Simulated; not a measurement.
C3H9PSSi2 at 2 levels of theory: results, times and hardware

C3H9PSSi2 has 16 atoms, and is taken here as neutral and with spin multiplicity 1. A run at the CCSD(T)/def2-SVP level (159 basis functions) needed 36 s, on 4 threads of an Arm Neoverse V1. Every run below took under a minute.

Neighbour distances include: Si–S 2.17 to 2.18 Å, Si–P 2.26 Å, Si–Si 2.73 Å, Si–C 1.86 to 1.90 Å. Single points, computed with an electronic-structure code. Each run used 4 threads of an Arm Neoverse V1.

Method   Basis                       Energy (hartree)  Correlation energy (hartree)  Wall time  Notes
MP2      def2-TZVPP (387 functions)  −1436.18809       −1.06246                      17 s       23 frozen orbitals
CCSD(T)  def2-SVP (159 functions)    −1435.49542       −0.96450                      36 s       23 frozen orbitals

No cost ratio is given, since the runs differ in settings.

The CCSD(T)/def2-SVP run was launched with:
    dft run input.yaml --threads 4 --pin off --max-ram 7830MiB --events-out events.jsonl --progress --plain --runs-dir runs

Times are wall-clock times, each measured once on a host shared with other jobs, which makes it rough. The times of the program are those of a development build of December 2026. Unless noted, its times include a search for a lower state from other starts. Results belong to these settings; their convergence is not shown here.
